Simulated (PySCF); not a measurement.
Timings for C6H12PSi: mPW1PW91 and PBE0

C6H12PSi (SMILES C=C[PH+]1CC=C([SiH3])C1) has 20 atoms, and is taken here with a charge of +1 and with spin multiplicity 1. An NMR calculation at the PBE0/pcSseg-1 level (210 basis functions) needed 37 s in PySCF, on 1 thread of an Arm Neoverse V1. Every run below took under a minute.

Neighbour distances include: C–P 1.78 to 1.83 Å, Si–C 1.90 Å, C–C 1.34 to 1.52 Å, P–H 1.41 Å. NMR calculations, computed with PySCF 2.14.0 (with in-house routines). Settings: pcSseg-1 (210 functions); density fitting. Each run used 1 thread of an Arm Neoverse V1.

Method    Mean C shielding (ppm)  Mean H shielding (ppm)  HOMO–LUMO gap (eV)  Wall time  Notes
PBE0      77.5                    26.19                   6.04                37 s       also field gradients
mPW1PW91  76.7                    26.26                   6.06                33 s

No ratio is drawn from the two times, since the runs differ in settings.

Each time is the wall time of a single run on a shared host, where other jobs can slow it. Results belong to these settings; their convergence is not shown here.
